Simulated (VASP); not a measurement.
The cost of calculations on Rb3Cd

The system is a crystal of composition Rb3Cd. A relaxation of cell and atoms at the r²SCAN level (4 atoms, 4×4×4 k mesh) took 10 min in VASP, with 1 MPI rank on an Intel Xeon.

Starting cell: 4 atoms, space group Pm-3m, edges of 6.313 Å, angles of 90°, 62.88 Å³ per atom. Relaxations of cell and atoms, run with VASP 6.6.1. Settings: no spin polarisation.

Method  Basis                    k mesh  Relaxed volume (Å³/atom)  Gap (eV)  Wall time  Hardware
LDA     PAW (Cd, Rb_sv), 600 eV  4×4×4   50.58                     none      4.6 min    1 MPI rank, Intel Xeon Platinum 8259CL (Cascade Lake)
PBEsol  PAW (Cd, Rb_sv), 600 eV  7×7×7   56.96                     none      2.9 min    1 MPI rank, AMD EPYC 9R45 (Zen 5)
r²SCAN  PAW (Cd, Rb_sv), 550 eV  4×4×4   60.17                     none      10 min     1 MPI rank, Intel Xeon

No ratio to LDA is drawn for r²SCAN, since the runs differ in hardware and settings. The time of r²SCAN includes a first relaxation with PBE, which took 70 s.

Each step of the r²SCAN run was launched with:
    mpirun -np 1 vasp_std > vasp.out

Each time is the wall time of a single run on a shared host, where other jobs can slow it. Results belong to these settings; their convergence is not shown here.
